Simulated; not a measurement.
# C4H8F2OS at 3 levels of theory: results, times and hardware

C4H8F2OS (SMILES CSC(C)OC(F)F) has 16 atoms, and is taken here as neutral and with spin multiplicity 1. A run at the CCSD(T)/def2-SVP level (156 basis functions) needed 62 s, on 4 threads of an Arm Neoverse V1. Every run below took under five minutes.

Neighbour distances include: C–S 1.82 to 1.85 Å, C–F 1.34 to 1.36 Å, C–O 1.36 to 1.43 Å, C–C 1.52 Å. Single points, run with an electronic-structure code. Each run used 4 threads of an Arm Neoverse V1.
- MP2 (def2-TZVPP, 371 functions; 12 frozen orbitals): 12 s; energy −829.18624 hartree, correlation energy −1.59295 hartree
- CCSD(T) (def2-SVP, 156 functions; 12 frozen orbitals): 62 s; energy −828.28353 hartree, correlation energy −1.34374 hartree

No cost ratio is given, since the runs differ in settings.

Another geometry was used too. Neighbour distances include: C–S 1.81 to 1.82 Å, C–F 1.34 to 1.37 Å, C–O 1.34 to 1.43 Å, C–C 1.52 Å. Single point, computed with an electronic-structure code. Settings: def2-SVP (156 functions); no search from other starts. r²SCAN-D4 took 1.9 s on 4 threads of an Arm Neoverse V1. Result: energy −829.64688 hartree.

The CCSD(T)/def2-SVP run was launched with `dft run input.yaml --threads 4 --pin off --max-ram 7830MiB --events-out events.jsonl --progress --plain --runs-dir runs`.

Each time is the wall time of a single run on a host shared with other jobs, which makes it rough. The program was a development build of December 2026, and later builds may differ in speed. Unless noted, its times include a search for a lower state from other starts. The results hold for the settings shown, and need not be converged.
